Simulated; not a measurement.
# C5H7BrSi: results and run times by method

C5H7BrSi (SMILES [SiH3]C1=C(Br)CC=C1) has 14 atoms, and is taken here as neutral and with spin multiplicity 1. A run at the CCSD(T)/def2-SVP level (155 basis functions) finished in 33 s, on 2 threads of an AMD EPYC 9R45 (Zen 5). Every run below took under a minute.

Neighbour distances include: C–Br 1.88 Å, Si–C 1.87 Å, C–C 1.36 to 1.50 Å, Si–H 1.49 Å. Single points, computed with an electronic-structure code. Each run used 2 threads of an AMD EPYC 9R45 (Zen 5).

| Method | Basis | Energy (hartree) | Correlation energy (hartree) | Wall time | Notes |
| --- | --- | --- | --- | --- | --- |
| MP2 | def2-TZVPP (343 functions) | −3056.00406 | −1.20327 | 12 s | 19 frozen orbitals |
| CCSD(T) | def2-SVP (155 functions) | −3055.25953 | −1.08644 | 33 s | 19 frozen orbitals |

No ratio is drawn from the two times, since the runs differ in settings.

Another geometry was used too. Neighbour distances include: C–Br 1.88 Å, Si–C 1.88 Å, C–C 1.34 to 1.49 Å, Si–H 1.46 Å. Single point, run with an electronic-structure code. Settings: def2-SVP (155 functions); no search from other starts. r²SCAN-D4 took 1.9 s on 2 threads of an AMD EPYC 9R45 (Zen 5). Result: energy −3057.65801 hartree, HOMO–LUMO gap 3.65 eV.

The CCSD(T)/def2-SVP run was launched with `dft run input.yaml --threads 2 --pin off --max-ram 5220MiB --events-out events.jsonl --progress --plain --runs-dir runs`.

Each time is the wall time of a single run on a host shared with other jobs, which makes it rough. The times of the program are those of a development build of December 2026. Unless noted, its times include a search for a lower state from other starts. The results hold for the settings shown, and need not be converged.
